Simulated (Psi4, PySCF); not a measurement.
# What TPSS cost for CHF2S

CHF2S (SMILES F[C](F)S) has 5 atoms, and is taken here as neutral and with spin multiplicity 2.

Neighbour distances: C–S 1.75 Å, C–F 1.33 to 1.34 Å, S–H 1.34 Å. Single points, run with Psi4 1.11. Settings: unrestricted.

| Method | Basis | Energy (hartree) | Correlation energy (hartree) | Dipole (D) | Wall time | Hardware | Notes |
| --- | --- | --- | --- | --- | --- | --- | --- |
| TPSS | 6-31G** (65 functions) | −636.52393 | – | 1.29 | 45 s | 1 thread, AMD EPYC 7B13 (Zen 3) | also forces |
| HF | 3-21G (42 functions) | −631.51875 | – | 2.02 | 1.9 s | 1 thread, AMD EPYC 7B13 (Zen 3) |  |
| B3LYP | 6-31G* (62 functions) | −636.48952 | – | 1.42 | 18 s | 1 thread, Intel Xeon at 2.6 GHz (Ice Lake) | also forces |
| CAM-B3LYP | def2-TZVP (136 functions) | −636.57943 | – | 1.66 | 1.8 min | 1 thread, Intel Xeon at 2.6 GHz (Ice Lake) | also forces |
| CCSD(T) | 6-31G (42 functions) | −636.15614 | −0.39095 | – | 9.3 s | 1 thread, AMD EPYC 7B13 (Zen 3) | 8 frozen orbitals; DKH3 |

No ratio to TPSS/6-31G** is drawn for B3LYP/6-31G*, CAM-B3LYP/def2-TZVP or CCSD(T)/6-31G, since the runs differ in hardware or settings.

The geometry is the same as above. Single point, computed with PySCF 2.14.0. Settings: TZP-DKH (147 functions); unrestricted; sfX2C; MP2 (8 frozen orbitals). Result: energy −636.98460 hartree, correlation energy −0.80735 hartree.

The MP2/TZP-DKH run was launched with `OMP_NUM_THREADS=1 python input.py`.

Each time is the wall time of a single run on a shared host, where other jobs can slow it. The results hold for the settings shown, and need not be converged.
